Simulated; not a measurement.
# AlH2O: results and run times by method

AlH2O has 4 atoms, and is taken here with a charge of −1 and with spin multiplicity 1. A run at the CCSD(T)/def2-TZVPPD level (122 basis functions) took 21 s, on 2 threads of an Arm Neoverse V1. Every run below took under a minute.

Neighbour distances: Al–O 2.03 Å, O–H 0.98 to 1.00 Å. Single points, run with an electronic-structure code. Settings: def2-TZVPPD (122 functions). Each one ran with 2 threads of an Arm Neoverse V1.
- PBE-D4: 5.5 s; energy −318.61625 hartree
- r²SCAN-D4: 8.5 s; energy −318.75196 hartree
- B3LYP-D4: 6.5 s; energy −318.85625 hartree
- PBE0-D4: 4.8 s; energy −318.62769 hartree, HOMO–LUMO gap 1.08 eV
- ωB97M-V: 13 s; energy −318.77233 hartree
- CCSD(T) (6 frozen orbitals): 21 s; energy −318.26286 hartree, correlation energy −0.38651 hartree

On like hardware and at like settings, r²SCAN-D4 took about 1.5 times as long as PBE-D4, ωB97M-V about 2.3 times and CCSD(T) about 3.8 times. The highest filled level lies above zero in at least one run, where the extra charge is then held only by the finite basis. The T1 diagnostic reaches 0.072, so coupled cluster is less dependable here than usual.

The CCSD(T) run was launched with `dft run in.yaml --threads 2 --pin off --events-out ev --progress --plain --max-ram 4352MiB`.

Each time is the wall time of a single run on a host shared with other jobs, which makes it rough. The program was a development build of December 2026, and later builds may differ in speed. Unless noted, its times include a search for a lower state from other starts. Results belong to these settings; their convergence is not shown here.
